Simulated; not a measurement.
# How long does r²SCAN take for Ga4SnCl3?

The system is a crystal of composition Ga4SnCl3. A run at the r²SCAN level (8 atoms, 6×6×6 k mesh) took 11 s, on 1 thread of an Intel Xeon 6975P-C (Granite Rapids).

Cell: 8 atoms, space group Im-3m, edges of 6.279 Å, angles of 109.5°, 23.83 Å³ per atom. Single points with forces and stress, run with an electronic-structure code. Settings: a 6×6×6 k mesh; no spin polarisation. Each run used 1 thread of an Intel Xeon 6975P-C (Granite Rapids).

| Method | Basis | Gap (eV) | Pressure (GPa) | Wall time | Notes |
| --- | --- | --- | --- | --- | --- |
| PBE | PAW, 420 eV | none | 0.0 | 61 s | also bands on a path, DOS, Bader charges, populations and fields on a grid |
| r²SCAN | PAW, 500 eV | none | −0.9 | 11 s |  |

No cost ratio is given, since the runs differ in settings.

The r²SCAN run was launched with `dft run input.yaml --threads 1 --pin off --max-ram 2560MiB --backend cpu --events-out ev --progress --plain --runs-dir out`.

Each time is the wall time of a single run on a shared host, where other jobs can slow it. The times of the program are those of a development build of December 2026. Results belong to these settings; their convergence is not shown here.
